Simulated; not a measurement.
How long does CCSD(T) take for GaB2H6O2?

GaB2H6O2 (SMILES B[O+]([GaH2])BO) has 11 atoms, and is taken here with a charge of +1 and with spin multiplicity 1. A run at the CCSD(T)/def2-SVP level (118 basis functions) finished in 19 s, on 2 threads of an Arm Neoverse V2.

Neighbour distances include: Ga–O 2.09 Å, B–O 1.32 to 1.45 Å, Ga–H 1.54 Å, O–H 0.97 Å. Single points, run with an electronic-structure code. Hardware for each run: 2 threads of an Arm Neoverse V2.

Method   Basis                       Energy (hartree)  Correlation energy (hartree)  Wall time  Notes
MP2      def2-TZVPP (256 functions)  −2126.70507       −0.88692                      7.2 s      13 frozen orbitals
CCSD(T)  def2-SVP (118 functions)    −2126.12166       −0.79221                      19 s       13 frozen orbitals

No ratio is drawn from the two times, since the runs differ in settings.

The CCSD(T)/def2-SVP run was launched with:
    dft run input.yaml --threads 2 --pin off --max-ram 4350MiB --events-out events.jsonl --progress --plain --runs-dir runs

Times are wall-clock times, each measured once on a shared host, where other jobs can slow it. The program was a development build of December 2026, and later builds may differ in speed. Unless noted, its times include a search for a lower state from other starts. Results belong to these settings; their convergence is not shown here.
